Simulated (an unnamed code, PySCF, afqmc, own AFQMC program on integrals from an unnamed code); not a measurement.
How long does CCSD(T) take for CH3N?

CH3N has 5 atoms, and is taken here as neutral and with spin multiplicity 1. A run at the CCSD(T)/def2-QZVPP level (204 basis functions) took 16 min in the unnamed code, on 1 thread of an Intel Xeon Platinum 8259CL (Cascade Lake).

Neighbour distances: C–N 1.40 Å, C–H 1.10 Å. Single points, computed with the unnamed code.

Method   Basis                       Energy (hartree)  Correlation energy (hartree)  Wall time  Hardware                                             Notes
BLYP     cc-pVDZ (43 functions)      −94.49083         –                             9.5 s      1 thread, Intel Xeon at 2.6 GHz                      unrestricted
PBE      cc-pVDZ (43 functions)      −94.40589         –                             11 s       1 thread, Intel Xeon at 2.6 GHz                      unrestricted
r²SCAN   cc-pVDZ (43 functions)      −94.48072         –                             20 s       1 thread, Intel Xeon at 2.6 GHz                      unrestricted
HF       cc-pVDZ (43 functions)      −93.97891         –                             0.60 s     1 thread, Intel Xeon at 2.6 GHz                      unrestricted
B3LYP    cc-pVDZ (43 functions)      −94.53425         –                             6.0 s      1 thread, Intel Xeon at 2.6 GHz                      unrestricted
PBE0     cc-pVDZ (43 functions)      −94.42018         –                             4.5 s      1 thread, Intel Xeon at 2.6 GHz                      unrestricted
ωB97M-V  cc-pVDZ (43 functions)      −94.47484         –                             22 s       1 thread, Intel Xeon at 2.6 GHz                      unrestricted
B2PLYP   cc-pVDZ (43 functions)      −94.42738         –                             10 s       1 thread, Intel Xeon at 2.6 GHz                      2 frozen orbitals; unrestricted
MP2      cc-pVDZ (43 functions)      −94.22364         −0.24473                      0.90 s     1 thread, Intel Xeon at 2.6 GHz                      2 frozen orbitals; unrestricted
RPA@PBE  cc-pVDZ (43 functions)      −94.41006         −0.45243                      28 s       1 thread, Intel Xeon at 2.6 GHz                      2 frozen orbitals; unrestricted
CCSD(T)  cc-pVDZ (43 functions)      −94.22465         −0.31608                      1.5 s      1 thread, Intel Xeon at 2.6 GHz                      2 frozen orbitals
CCSD(T)  def2-TZVPP (104 functions)  −94.32360         −0.38429                      12 s       1 × NVIDIA H100 + 1 thread, AMD EPYC 7R13 (Zen 3)    2 frozen orbitals
CCSD(T)  def2-QZVPP (204 functions)  −94.34950         −0.40557                      16 min     1 thread, Intel Xeon Platinum 8259CL (Cascade Lake)  2 frozen orbitals

No ratio to PBE/cc-pVDZ is drawn for the higher levels, because of different hardware or settings or searches for a lower state. ⟨S²⟩ of the unrestricted determinant reaches 1.01, against 0.00 for a pure spin state.

Another geometry was used too. Neighbour distances: C–N 1.35 Å, C–H 1.10 Å. Single points, run with PySCF 2.14.0. Settings: STO-6G (13 functions). Hardware for each run: 1 thread of an Arm Neoverse V1.

Method   Energy (hartree)  Correlation energy (hartree)  HOMO–LUMO gap (eV)  Dipole (D)  Notes
B3LYP    −94.17525         –                             1.69                1.91
B2PLYP   −94.01925         –                             –                   –           2 frozen orbitals
MP2      −93.70461         −0.07679                      –                   –           2 frozen orbitals
CISD     −93.73519         −0.10737                      –                   –           2 frozen orbitals
CCSD(T)  −93.75366         −0.12584                      –                   –           2 frozen orbitals
CCSDTQ   −93.75577         −0.12795                      –                   –           2 frozen orbitals

CCSDTQ lies 2.11 millihartree below CCSD(T).

Neighbour distances: C–N 1.40 Å, C–H 1.10 Å. Single point, computed with afqmc (an in-house AFQMC program). Settings: cc-pVDZ (43 functions); 12 correlated electrons; integrals made beforehand. AFQMC/CISD (phaseless, with the CISD trial state; statistical error 0.87 millihartree) result: energy −94.23229 hartree.

Neighbour distances: C–N 1.35 Å, C–H 1.10 Å. Single points, computed with the unnamed code. Settings: STO-3G (13 functions). Each run used 1 thread of an Arm Neoverse V1.

Method   Energy (hartree)  Wall time  Notes
PBE      −93.12853         6.9 s
full CI  −92.84707         1.9 s      2 frozen orbitals

No ratio is drawn from the two times, because of searches for a lower state.

The CCSD(T)/def2-QZVPP run was launched with:
    dft run in.yaml --threads 1 --pin off --events-out ev --progress --plain --max-ram 2393MiB

Times are wall-clock times, each measured once on a shared host, where other jobs can slow it. Other jobs may have used the GPU too. The times of the unnamed code are those of a development build of December 2026. Unless noted, its times include a search for a lower state from other starts. The results hold for the settings shown, and need not be converged.
